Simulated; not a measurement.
# ScTiF5 at 2 levels of theory: results, times and hardware

The system is a crystal of composition ScTiF5. A run at the r²SCAN level (7 atoms, 10×10×10 k mesh) needed 3.5 min, on 1 thread of an Intel Xeon 6975P-C (Granite Rapids). Every run below took under five minutes.

Cell: 7 atoms, space group Immm, edges of 5.597 Å, angles of 140°, 106.2° and 87.4°, 14.88 Å³ per atom. Single points with forces, stress and populations, run with an electronic-structure code. Settings: a 10×10×10 k mesh; spin-polarised. Each run used 1 thread of an Intel Xeon 6975P-C (Granite Rapids).
- PBE (plane waves to 420 eV with PAW; also bands on a path, DOS, Bader charges and fields on a grid): 3.0 min; no gap, pressure 0.0 GPa, largest force 0.003 eV/Å, net moment 2.00 μB
- r²SCAN (plane waves to 500 eV with PAW): 3.5 min; no gap, pressure −2.3 GPa, largest force 0.149 eV/Å, net moment 2.00 μB

No cost ratio is given, since the runs differ in settings.

The r²SCAN run was launched with `dft run input.yaml --threads 1 --pin off --max-ram 2560MiB --backend cpu --events-out ev --progress --plain --runs-dir out`.

Times are wall-clock times, each measured once on a host shared with other jobs, which makes it rough. The program was a development build of December 2026, and later builds may differ in speed. With spin, its times can include a search for a lower state. Some runs may not have reached the lowest state. The results hold for the settings shown, and need not be converged.
